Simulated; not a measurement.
# CH2O2S: results and run times by method

CH2O2S (SMILES O=COS) has 6 atoms, and is taken here as neutral and with spin multiplicity 1. A geometry optimisation at the PBE0-D4/def2-TZVP level (142 basis functions) took 18 s, on 1 thread of an Intel Xeon 6975P-C (Granite Rapids).

Neighbour distances at the start: S–O 1.76 Å, C–O 1.21 to 1.34 Å, S–H 1.36 Å, C–H 1.12 Å. Geometry optimisations, run with an electronic-structure code. Settings: def2-TZVP (142 functions).

| Method | Energy (hartree) | Dipole (D) | Wall time | Hardware |
| --- | --- | --- | --- | --- |
| HF | −586.35259 | 2.73 | 21 s | 1 thread, Arm Neoverse V2 |
| PBE0-D4 | −587.67272 | 2.41 | 18 s | 1 thread, Intel Xeon 6975P-C (Granite Rapids) |

No cost ratio is given, since the runs differ in hardware.

The PBE0-D4 run was launched with `dft run input.yaml --threads 1 --pin off --max-ram 2560MiB --backend cpu --events-out ev --progress --plain --runs-dir out`.

Times are wall-clock times, each measured once on a host shared with other jobs, which makes it rough. The times of the program are those of a development build of December 2026. Unless noted, its times include a search for a lower state from other starts. Results belong to these settings; their convergence is not shown here.
